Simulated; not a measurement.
# The cost of calculations on CH2ClISi

CH2ClISi (SMILES Cl[Si]CI) has 6 atoms, and is taken here as neutral and with spin multiplicity 1. A run at the CCSD(T)/def2-SVP level (86 basis functions) needed 16 s, on 1 thread of an Intel Xeon at 2.5 GHz (Skylake/Cascade Lake). Every run below took under a minute.

Neighbour distances: C–I 2.16 Å, Si–Cl 2.11 Å, Si–C 1.92 Å, C–H 1.10 Å. Single points, run with an electronic-structure code. Settings: core potential. Hardware for each run: 1 thread of an Intel Xeon at 2.5 GHz (Skylake/Cascade Lake).

| Method | Basis | Energy (hartree) | Correlation energy (hartree) | Wall time | Notes |
| --- | --- | --- | --- | --- | --- |
| MP2 | def2-TZVPP (193 functions) | −1085.12564 | −0.95596 | 20 s | 15 frozen orbitals |
| CCSD(T) | def2-SVP (86 functions) | −1084.38040 | −0.52677 | 16 s | 15 frozen orbitals |

No cost ratio is given, since the runs differ in settings.

Another geometry was used too. Neighbour distances: C–I 2.17 Å, Si–Cl 2.08 Å, Si–C 1.93 Å, C–H 1.09 Å. Single point, run with an electronic-structure code. Settings: def2-SVP (86 functions); no search from other starts; core potential. r²SCAN-D4 took 4.8 s on 1 thread of an Intel Xeon at 2.5 GHz (Skylake/Cascade Lake). Result: energy −1086.47529 hartree.

The CCSD(T)/def2-SVP run was launched with `dft run input.yaml --threads 1 --pin off --max-ram 2610MiB --events-out events.jsonl --progress --plain --runs-dir runs`.

Each time is the wall time of a single run on a host shared with other jobs, which makes it rough. The times of the program are those of a development build of December 2026. Unless noted, its times include a search for a lower state from other starts. The results hold for the settings shown, and need not be converged.
